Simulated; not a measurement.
# C2HFIn at 4 levels of theory: results, times and hardware

C2HFIn (SMILES C#[C][In][F]) has 5 atoms, and is taken here as neutral and with spin multiplicity 2. A run at the CCSD(T)/def2-SVP level (73 basis functions) finished in 20 s, on 1 thread of an Arm Neoverse V1.

Neighbour distances: In–F 1.97 Å, In–C 2.13 Å, C–C 1.22 Å, C–H 1.08 Å. Single points, computed with an electronic-structure code. Settings: unrestricted; core potential. Each run used 1 thread of an Arm Neoverse V1.

| Method | Basis | Energy (hartree) | Correlation energy (hartree) | Dipole (D) | Wall time | Notes |
| --- | --- | --- | --- | --- | --- | --- |
| PBE0 | def2-TZVPD (179 functions) | −366.60529 | – | 3.11 | 16 s | also forces |
| MP2 | def2-TZVPP (157 functions) | −365.79729 | −0.80450 | – | 13 s | 7 frozen orbitals |
| CCSD(T) | def2-SVP (73 functions) | −365.30050 | −0.53407 | – | 20 s | 7 frozen orbitals |

No ratio to PBE0/def2-TZVPD is drawn for MP2/def2-TZVPP or CCSD(T)/def2-SVP, since the runs differ in settings.

Another geometry was used too. Neighbour distances: In–F 2.08 Å, In–C 2.33 Å, C–C 1.20 Å, C–H 1.06 Å. Single point, run with an electronic-structure code. Settings: def2-SVP (73 functions); unrestricted; no search from other starts; core potential. r²SCAN-D4 took 4.5 s on 1 thread of an Arm Neoverse V1. Result: energy −366.54272 hartree.

The CCSD(T)/def2-SVP run was launched with `dft run input.yaml --threads 1 --pin off --max-ram 2610MiB --events-out events.jsonl --progress --plain --runs-dir runs`.

Times are wall-clock times, each measured once on a host shared with other jobs, which makes it rough. The program was a development build of December 2026, and later builds may differ in speed. Unless noted, its times include a search for a lower state from other starts. Results belong to these settings; their convergence is not shown here.
